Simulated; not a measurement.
# Timings for C2HNaSi: r²SCAN, CCSD(T) and more

C2HNaSi has 5 atoms, and is taken here with a charge of −1 and with spin multiplicity 2. A run at the CCSD(T)/def2-SVPD level (90 basis functions) took 20 s, on 2 threads of an Arm Neoverse V1.

Neighbour distances include: Na–Si 2.93 Å, Si–C 1.86 Å, Na–C 2.40 to 2.42 Å, C–C 1.26 Å. Single points, computed with an electronic-structure code. Settings: unrestricted. Each run used 2 threads of an Arm Neoverse V1.
- PBE0 (def2-TZVPD, 161 functions; also forces): 9.3 s; energy −528.22417 hartree
- MP2 (def2-TZVPPD, 174 functions; 8 frozen orbitals): 21 s; energy −527.61880 hartree, correlation energy −0.58168 hartree
- CCSD(T) (def2-SVPD, 90 functions; 8 frozen orbitals): 20 s; energy −527.20187 hartree, correlation energy −0.40902 hartree

No ratio to PBE0/def2-TZVPD is drawn for MP2/def2-TZVPPD or CCSD(T)/def2-SVPD, since the runs differ in settings. The highest filled level lies above zero in at least one run, where the extra charge is then held only by the finite basis.

Another geometry was used too. Neighbour distances include: Na–Si 2.86 Å, Si–C 1.83 Å, Na–C 2.47 to 2.50 Å, C–C 1.24 Å. Single point, computed with an electronic-structure code. Settings: def2-SVPD (90 functions); unrestricted; no search from other starts. r²SCAN-D4 took 3.9 s on 2 threads of an Arm Neoverse V1. Result: energy −528.20167 hartree.

The CCSD(T)/def2-SVPD run was launched with `dft run input.yaml --threads 2 --pin off --max-ram 4350MiB --events-out events.jsonl --progress --plain --runs-dir runs`.

Each time is the wall time of a single run on a host shared with other jobs, which makes it rough. The times of the program are those of a development build of December 2026. Unless noted, its times include a search for a lower state from other starts. Results belong to these settings; their convergence is not shown here.
